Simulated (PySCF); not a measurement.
# AlHBr: results and run times by method

AlHBr has 3 atoms, and is taken here with a charge of +1 and with spin multiplicity 1. A run at the B2PLYP/STO-3G level (28 basis functions) took 2.6 s in PySCF, on 1 thread of an Arm Neoverse V2.

Neighbour distances: Al–Br 2.28 Å, Al–H 1.60 Å. Single points, run with PySCF 2.14.0. Settings: STO-3G (28 functions). Each one ran with 1 thread of an Arm Neoverse V2.

| Method | Energy (hartree) | HOMO–LUMO gap (eV) | Wall time | Notes |
| --- | --- | --- | --- | --- |
| PBE | −2785.31495 | 2.04 | 2.5 s |  |
| SVWN5 | −2781.05652 | 2.04 | 1.5 s |  |
| r²SCAN | −2785.96223 | 2.32 | 3.6 s |  |
| B3LYP | −2785.89385 | 3.48 | 2.5 s |  |
| M06-2X | −2785.93800 | 5.84 | 3.9 s |  |
| PBE0 | −2785.56866 | 3.96 | 2.4 s |  |
| B2PLYP | −2785.45557 | – | 2.6 s | 14 frozen orbitals |

On like hardware and at like settings, M06-2X took about 1.1 times as long as r²SCAN. No ratio to r²SCAN is drawn for B3LYP, PBE0 or B2PLYP, because of a very short run.

The B2PLYP run was launched with `OMP_NUM_THREADS=1 python calc.py`.

Times are wall-clock times, each measured once on a shared host, where other jobs can slow it. Results belong to these settings; their convergence is not shown here.
